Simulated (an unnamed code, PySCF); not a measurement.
# Timings for Ge2SiH7Cl: r²SCAN, CCSD(T) and more

Ge2SiH7Cl (SMILES Cl[SiH2][GeH2][GeH3]) has 11 atoms, and is taken here as neutral and with spin multiplicity 1. A run at the CCSD(T)/def2-SVP level (135 basis functions) took 60 s in the unnamed code, on 2 threads of an Intel Xeon at 2.5 GHz (Skylake/Cascade Lake).

Neighbour distances include: Ge–Ge 2.44 Å, Ge–Si 2.39 Å, Si–Cl 2.10 Å, Ge–H 1.54 to 1.55 Å. Single points, computed with the unnamed code. Each one ran with 2 threads of an Intel Xeon at 2.5 GHz (Skylake/Cascade Lake).

| Method | Basis | Energy (hartree) | Correlation energy (hartree) | Wall time | Notes |
| --- | --- | --- | --- | --- | --- |
| MP2 | def2-TZVPP (278 functions) | −4904.16141 | −0.84015 | 35 s | 28 frozen orbitals |
| CCSD(T) | def2-SVP (135 functions) | −4903.29945 | −0.76978 | 60 s | 28 frozen orbitals |

No cost ratio is given, since the runs differ in settings.

Another geometry was used too. Neighbour distances include: Ge–Ge 2.39 Å, Ge–Si 2.34 Å, Si–Cl 2.01 Å, Ge–H 1.50 to 1.51 Å. TDDFT calculation with polarisability and fields on a grid, run with PySCF 2.14.0 (with in-house routines). Settings: def2-SVPD (183 functions); density fitting; PBE0 (6 singlets and 2 triplets). Result: lowest singlet excitation 6.33 eV, HOMO–LUMO gap 7.47 eV.

Another geometry was used too. Neighbour distances include: Ge–Ge 2.38 Å, Ge–Si 2.34 Å, Si–Cl 2.01 Å, Ge–H 1.50 to 1.51 Å. Single point, run with the unnamed code. Settings: def2-SVP (135 functions); no search from other starts. r²SCAN-D4 took 8.8 s on 2 threads of an Intel Xeon at 2.5 GHz (Skylake/Cascade Lake). Result: energy −4907.12627 hartree, HOMO–LUMO gap 6.26 eV.

The CCSD(T)/def2-SVP run was launched with `dft run input.yaml --threads 2 --pin off --max-ram 5220MiB --events-out events.jsonl --progress --plain --runs-dir runs`.

Each time is the wall time of a single run on a shared host, where other jobs can slow it. The times of the unnamed code are those of a development build of December 2026. Unless noted, its times include a search for a lower state from other starts. The results hold for the settings shown, and need not be converged.
